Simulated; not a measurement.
# Timings for C4H7BrClF: r²SCAN, CCSD(T) and more

C4H7BrClF (SMILES FCC(Br)CCCl) has 14 atoms, and is taken here as neutral and with spin multiplicity 1. A run at the CCSD(T)/def2-SVP level (155 basis functions) needed 43 s, on 4 threads of an Arm Neoverse V2. Every run below took under a minute.

Neighbour distances include: C–Br 1.99 Å, C–Cl 1.81 Å, C–F 1.38 Å, C–C 1.52 Å. Single points, computed with an electronic-structure code. Each one ran with 4 threads of an Arm Neoverse V2.

| Method | Basis | Energy (hartree) | Correlation energy (hartree) | Wall time | Notes |
| --- | --- | --- | --- | --- | --- |
| MP2 | def2-TZVPP (343 functions) | −3288.41771 | −1.40399 | 9.3 s | 19 frozen orbitals |
| CCSD(T) | def2-SVP (155 functions) | −3287.44881 | −1.20550 | 43 s | 19 frozen orbitals |

No cost ratio is given, since the runs differ in settings.

Another geometry was used too. Neighbour distances include: C–Br 1.97 Å, C–Cl 1.79 Å, C–F 1.37 Å, C–C 1.52 Å. Single point, run with an electronic-structure code. Settings: def2-SVP (155 functions); no search from other starts. r²SCAN-D4 took 1.7 s on 4 threads of an Arm Neoverse V2. Result: energy −3290.01743 hartree.

The CCSD(T)/def2-SVP run was launched with `dft run input.yaml --threads 4 --pin off --max-ram 7830MiB --events-out events.jsonl --progress --plain --runs-dir runs`.

Each time is the wall time of a single run on a shared host, where other jobs can slow it. The times of the program are those of a development build of December 2026. Unless noted, its times include a search for a lower state from other starts. Results belong to these settings; their convergence is not shown here.
